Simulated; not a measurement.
How long does CCSD(T) take for WB7?

WB7 has 8 atoms, and is taken here as neutral and with spin multiplicity 2. A run at the CCSD(T)/def2-SVP level (130 basis functions) needed 82 s, on 4 threads of an Arm Neoverse V1, building on an earlier run. Every run below took under five minutes.

Neighbour distances: W–B 1.98 to 2.37 Å, B–B 1.54 to 1.89 Å. Single points, computed with an electronic-structure code. Settings: unrestricted; no search from other starts; core potential; started from an earlier run. Hardware for each run: 4 threads of an Arm Neoverse V1.

Method     Basis                      Energy (hartree)  Correlation energy (hartree)  Dipole (D)  Wall time  Notes
PBE-D4     def2-TZVP (257 functions)  −240.65842        –                             –           7.0 s
r²SCAN-D4  def2-TZVP (257 functions)  −240.79451        –                             –           16 s
B3LYP-D4   def2-TZVP (257 functions)  −240.89569        –                             –           13 s
PBE0-D4    def2-TZVP (257 functions)  −240.61061        –                             5.19        14 s       also forces
ωB97M-V    def2-TZVP (257 functions)  −240.66166        –                             –           96 s
MP2        def2-TZVP (257 functions)  −239.93442        −1.01026                      –           9.0 s      7 frozen orbitals
RPA@PBE    def2-TZVP (257 functions)  −240.44688        −1.64614                      –           13 s       7 frozen orbitals
CCSD(T)    def2-SVP (130 functions)   −239.67002        −0.94375                      –           82 s       7 frozen orbitals

No ratio to PBE-D4/def2-TZVP is drawn for the higher levels, because of different settings or a start from an earlier run. ⟨S²⟩ of the unrestricted determinant reaches 2.54, against 0.75 for a pure spin state. The T1 diagnostic reaches 0.068, so coupled cluster is less dependable here than usual.

The CCSD(T)/def2-SVP run was launched with:
    dft run in.yaml --threads 4 --pin off --events-out ev --progress --plain --max-ram 4787MiB

Times are wall-clock times, each measured once on a host shared with other jobs, which makes it rough. The times of the program are those of a development build of December 2026. Results belong to these settings; their convergence is not shown here.
